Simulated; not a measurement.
# What HF and r²SCAN cost for AlSiNH3OCl

AlSiNH3OCl has 8 atoms, and is taken here as neutral and with spin multiplicity 1. A run at the r²SCAN-D4/def2-SVP level (97 basis functions) took 2.2 s, on 2 threads of an Arm Neoverse V2. Every run below took under ten seconds.

Neighbour distances include: Al–Cl 2.04 Å, Al–Si 2.50 Å, Si–O 1.50 Å, Al–N 1.80 Å. Single points, computed with an electronic-structure code. Each one ran with 2 threads of an Arm Neoverse V2.

| Method | Basis | Energy (hartree) | HOMO–LUMO gap (eV) | Wall time | Notes |
| --- | --- | --- | --- | --- | --- |
| r²SCAN-D4 | def2-SVP (97 functions) | −1123.43083 | 2.92 | 2.2 s | no search from other starts |
| HF | STO-3G (40 functions) | −1108.59972 | – | 0.18 s |  |

No ratio is drawn from the two times, since the runs differ in settings.

The r²SCAN-D4/def2-SVP run was launched with `dft run input.yaml --threads 2 --pin off --max-ram 4350MiB --events-out events.jsonl --progress --plain --runs-dir runs`.

Times are wall-clock times, each measured once on a host shared with other jobs, which makes it rough. The times of the program are those of a development build of December 2026. Unless noted, its times include a search for a lower state from other starts. Results belong to these settings; their convergence is not shown here.
